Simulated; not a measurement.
How long does CCSD(T) take for LiAlOF2?

LiAlOF2 has 5 atoms, and is taken here as neutral and with spin multiplicity 1. A run at the CCSD(T)/def2-TZVPP level (154 basis functions) needed 11 s, on 2 threads of an Arm Neoverse V2. Every run below took under a minute.

Neighbour distances include: Al–F 1.77 to 1.95 Å, O–F 1.52 Å, Li–Al 2.99 Å, Li–F 1.77 Å. Single points, computed with an electronic-structure code. Settings: def2-TZVPP (154 functions). Each one ran with 2 threads of an Arm Neoverse V2.

Method     Energy (hartree)  Correlation energy (hartree)  HOMO–LUMO gap (eV)  Wall time  Notes
PBE-D4     −524.60149        –                             –                   1.4 s
r²SCAN-D4  −524.86173        –                             –                   2.7 s
B3LYP-D4   −525.05426        –                             –                   1.8 s
PBE0-D4    −524.60784        –                             4.47                1.6 s
ωB97M-V    −524.93332        –                             –                   7.0 s
CCSD(T)    −524.13692        −0.88634                      –                   11 s       8 frozen orbitals

At the same numerical settings on the same kind of machine, r²SCAN-D4 took about 1.9 times as long as PBE-D4, ωB97M-V about 5.0 times and CCSD(T) about 7.9 times.

The CCSD(T) run was launched with:
    dft run in.yaml --threads 2 --pin off --events-out ev --progress --plain --max-ram 4352MiB

Times are wall-clock times, each measured once on a host shared with other jobs, which makes it rough. The times of the program are those of a development build of December 2026. Unless noted, its times include a search for a lower state from other starts. Results belong to these settings; their convergence is not shown here.
